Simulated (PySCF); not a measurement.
# CH3AlBrFO at 5 levels of theory: results, times and hardware

CH3AlBrFO (SMILES C[O][Al]([F])[Br]) has 8 atoms, and is taken here as neutral and with spin multiplicity 1. A run at the B3LYP/6-31G** level (107 basis functions) finished in 53 s in PySCF, on 1 thread of an Intel Xeon at 2.7 GHz. Every run below took under five minutes.

Neighbour distances include: Al–Br 2.23 Å, Al–F 1.64 Å, Al–O 1.66 Å, C–O 1.40 Å. Single points with forces, run with PySCF 2.14.0. Hardware for each run: 1 thread of an Intel Xeon at 2.7 GHz.

| Method | Basis | Energy (hartree) | HOMO–LUMO gap (eV) | Dipole (D) | Wall time |
| --- | --- | --- | --- | --- | --- |
| SVWN5 | 6-311G** (142 functions) | −3025.65072 | 5.12 | 2.21 | 43 s |
| r²SCAN | 6-31G** (107 functions) | −3031.26842 | 6.00 | 2.07 | 69 s |
| HF | def2-SVP (107 functions) | −3027.88689 | 14.02 | 2.31 | 13 s |
| B3LYP | 6-31G** (107 functions) | −3031.46583 | 7.05 | 2.07 | 53 s |
| PBE0 | def2-SVP (107 functions) | −3030.55621 | 7.74 | 2.12 | 49 s |

At the same numerical settings on the same kind of machine, B3LYP/6-31G** took about 0.77 times as long as r²SCAN/6-31G**. A ratio under one can come from fewer iterations or a quieter host. No ratio to r²SCAN/6-31G** is drawn for PBE0/def2-SVP, since the runs differ in settings.

The B3LYP/6-31G** run was launched with `OMP_NUM_THREADS=1 python job.py`.

Each time is the wall time of a single run on a shared host, where other jobs can slow it. Results belong to these settings; their convergence is not shown here.
